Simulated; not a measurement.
# Timings for Si2NH5O: HF and r²SCAN

Si2NH5O (SMILES N[SiH3].[O+]#[Si-]) has 9 atoms, and is taken here as neutral and with spin multiplicity 1. A run at the r²SCAN-D4/def2-SVP level (89 basis functions) needed 2.6 s, on 2 threads of an Arm Neoverse N1. Every run below took under ten seconds.

Neighbour distances: Si–O 1.51 Å, Si–N 1.73 Å, Si–H 1.46 to 1.47 Å, N–H 1.01 Å. No bond of normal length joins SiNH5 and SiO, which come within 2.84 Å. Single points, computed with an electronic-structure code. Each run used 2 threads of an Arm Neoverse N1.
- r²SCAN-D4 (def2-SVP, 89 functions; no search from other starts): 2.6 s; energy −711.56467 hartree
- HF (STO-3G, 33 functions): 0.22 s; energy −701.64379 hartree

No ratio is drawn from the two times, since the runs differ in settings.

The r²SCAN-D4/def2-SVP run was launched with `dft run input.yaml --threads 2 --pin off --max-ram 4350MiB --events-out events.jsonl --progress --plain --runs-dir runs`.

Each time is the wall time of a single run on a host shared with other jobs, which makes it rough. The times of the program are those of a development build of December 2026. Unless noted, its times include a search for a lower state from other starts. Results belong to these settings; their convergence is not shown here.
